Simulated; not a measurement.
The cost of calculations on C2B2

C2B2 has 4 atoms, and is taken here as neutral and with spin multiplicity 3, which need not be its ground state. A run at the CCSD(T)/def2-TZVPP level (124 basis functions) took 5.0 s, on 4 threads of an Arm Neoverse V1, building on an earlier run. Every run below took under ten seconds.

Neighbour distances: C–C 1.48 Å, B–C 1.47 Å. Single points, run with an electronic-structure code. Settings: unrestricted; no search from other starts. Each one ran with 4 threads of an Arm Neoverse V1.

Method     Basis                       Energy (hartree)  Correlation energy (hartree)  Wall time  Notes
PBE-D4     def2-TZVP (124 functions)   −125.50322        –                             0.86 s     started from an earlier run
r²SCAN-D4  def2-TZVP (124 functions)   −125.60693        –                             2.2 s      started from an earlier run
HF         6-31G (36 functions)        −124.77870        –                             0.15 s
BHLYP-D4   def2-TZVP (124 functions)   −125.61025        –                             1.2 s      started from an earlier run
HSE06-D4   def2-TZVP (124 functions)   −125.50806        –                             1.2 s      started from an earlier run
ωB97X-V    def2-TZVP (124 functions)   −125.63614        –                             2.8 s      started from an earlier run
PBE-QIDH   def2-TZVP (124 functions)   −125.48241        –                             1.6 s      4 frozen orbitals; started from an earlier run
MP2        def2-TZVP (124 functions)   −125.32175        −0.41424                      0.60 s     4 frozen orbitals; started from an earlier run
RPA@PBE    def2-TZVP (124 functions)   −125.57002        −0.69332                      1.3 s      4 frozen orbitals; started from an earlier run
CCSD(T)    def2-TZVPP (124 functions)  −125.36147        −0.45396                      5.0 s      4 frozen orbitals; started from an earlier run

No ratio to PBE-D4/def2-TZVP is drawn for the higher levels, because of different settings or a start from an earlier run.

The CCSD(T)/def2-TZVPP run was launched with:
    dft run in.yaml --threads 4 --pin off --events-out ev --progress --plain --max-ram 3916MiB

Times are wall-clock times, each measured once on a shared host, where other jobs can slow it. The program was a development build of December 2026, and later builds may differ in speed. Results belong to these settings; their convergence is not shown here.
